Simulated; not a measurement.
# C2H5AlF2O at 3 levels of theory: results, times and hardware

C2H5AlF2O has 11 atoms, and is taken here as neutral and with spin multiplicity 3, which need not be its ground state. A run at the B2GP-PLYP/def2-mTZVP level (137 basis functions) needed 12 s, on 4 threads of an Arm Neoverse V1. Every run below took under a minute.

Neighbour distances include: Al–F 1.65 Å, Al–C 1.98 Å, C–F 1.35 Å, C–O 1.19 Å. No bond of normal length joins C2H3AlF2O and H2, which come within 2.15 Å. Single points, computed with an electronic-structure code. Settings: unrestricted. Each run used 4 threads of an Arm Neoverse V1.
- r²SCANh-D3(BJ) (cc-pVTZ-DK, 254 functions; density fitting; also forces): 21 s; energy −597.05550 hartree, dipole 2.45 D
- ωB97 (cc-pVTZ-DK, 254 functions; also forces): 13 s; energy −597.19534 hartree, dipole 2.39 D
- B2GP-PLYP (def2-mTZVP, 137 functions; 10 frozen orbitals): 12 s; energy −596.00478 hartree

No ratio to r²SCANh-D3(BJ)/cc-pVTZ-DK is drawn for B2GP-PLYP/def2-mTZVP, since the runs differ in settings.

The B2GP-PLYP/def2-mTZVP run was launched with `dft run in.yaml --threads 4 --pin off --events-out ev --progress --plain --max-ram 10444MiB`.

Each time is the wall time of a single run on a shared host, where other jobs can slow it. The times of the program are those of a development build of December 2026. Unless noted, its times include a search for a lower state from other starts. The results hold for the settings shown, and need not be converged.
